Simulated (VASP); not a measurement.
# What PBE and r²SCAN cost for Cs2ZnH4

The system is a periodic cell of composition Cs2ZnH4. A run at the r²SCAN level (28 atoms, 4×5×3 k mesh) took 7.1 min in VASP, on one NVIDIA H100 GPU and 2 MPI ranks on an AMD EPYC 7R13 (Zen 3).

Cell: 28 atoms, space group Pnma, edges of 8.696, 6.375 and 11.141 Å, angles of 90°, 22.06 Å³ per atom. Single points with forces and stress, run with VASP 6.6.1. Settings: no spin polarisation.
- PBE (plane waves to 500 eV with PAW (Cs_sv, H, Zn); 2×4×2 mesh): 14 min with 1 MPI rank on an Intel Xeon; gap 3.89 eV, pressure −0.1 GPa, largest force 0.068 eV/Å
- r²SCAN (plane waves to 520 eV with PAW (Cs_sv, H, Zn); 4×5×3 mesh; also field gradients): 7.1 min on one NVIDIA H100 GPU and 2 MPI ranks on an AMD EPYC 7R13 (Zen 3); gap 4.33 eV, pressure −0.8 GPa, largest force 0.172 eV/Å

No cost ratio is given, since the runs differ in hardware and settings. The time of r²SCAN includes a first step with PBE, which took 2.2 min.

Each step of the r²SCAN run was launched with `mpirun -np 2 vasp_std > vasp.out`.

Each time is the wall time of a single run on a shared host, where other jobs can slow it. Other jobs may have used the GPU too. Gaps are read on the k mesh, which can miss the band edges. Results belong to these settings; their convergence is not shown here.
